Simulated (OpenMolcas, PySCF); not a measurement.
# The cost of calculations on MnN3H6

MnN3H6 (SMILES [NH2][Mn]([NH2])[NH2]) has 10 atoms, and is taken here as neutral and with spin multiplicity 5, which need not be its ground state. A run at the PBE0-D3(BJ)/ma-def2-SVP level (119 basis functions) took 6.1 s in PySCF, on 1 thread of an Arm Neoverse V1.

Neighbour distances: Mn–N 1.85 to 1.87 Å, N–H 1.03 Å. Single point, computed with PySCF 2.14.0 (with in-house routines). Settings: ma-def2-SVP (119 functions); unrestricted; density fitting; continuum solvent, tetrahydrofuran. PBE0-D3(BJ) took 6.1 s on 1 thread of an Arm Neoverse V1. Result: energy −1318.23941 hartree, dipole 1.92 D.

Another geometry was used too. Neighbour distances: Mn–N 1.80 to 1.86 Å, N–H 1.01 to 1.03 Å. Single point, run with OpenMolcas 26.06. Settings: ANO-RCC-MB (39 functions); restricted open-shell; DKH2; HF. Result: energy −1323.96439 hartree, dipole 2.55 D.

Times are wall-clock times, each measured once on a host shared with other jobs, which makes it rough. Results belong to these settings; their convergence is not shown here.
